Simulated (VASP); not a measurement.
# B48N47: results and run times by method

The system is a supercell of composition B48N47 with a charge of +3 per cell. A run at the HSE06 level (95 atoms, 1×1×1 shifted k mesh) finished in 7.4 min in VASP, on one NVIDIA H100 GPU and 1 MPI rank on an AMD EPYC 7R13 (Zen 3).

Cell: 95 atoms, edges of 7.623, 8.802 and 8.407 Å, angles of 90°, 5.94 Å³ per atom. Single points with forces and stress, run with VASP 6.6.1. Settings: plane waves to 520 eV with PAW (B, N); a 1×1×1 shifted k mesh; no spin polarisation; symmetry off.
- PBEsol (also fields on a grid): 26 min with 1 MPI rank on an AMD EPYC 7R13 (Zen 3); largest force 0.053 eV/Å
- HSE06 (PRECFOCK = Fast): 7.4 min on one NVIDIA H100 GPU and 1 MPI rank on an AMD EPYC 7R13 (Zen 3); largest force 0.197 eV/Å

No cost ratio is given, since the runs differ in hardware and settings. The time of HSE06 includes a first step with PBE, which took 95 s. A busy host probably lengthened the run of HSE06.

Each step of the HSE06 run was launched with `mpirun -np 1 vasp_std > vasp.out`.

Each time is the wall time of a single run on a host shared with other jobs, which makes it rough. Other jobs may have used the GPU too. The 1×1×1 mesh is coarse, and a denser one would cost more. Results belong to these settings; their convergence is not shown here.
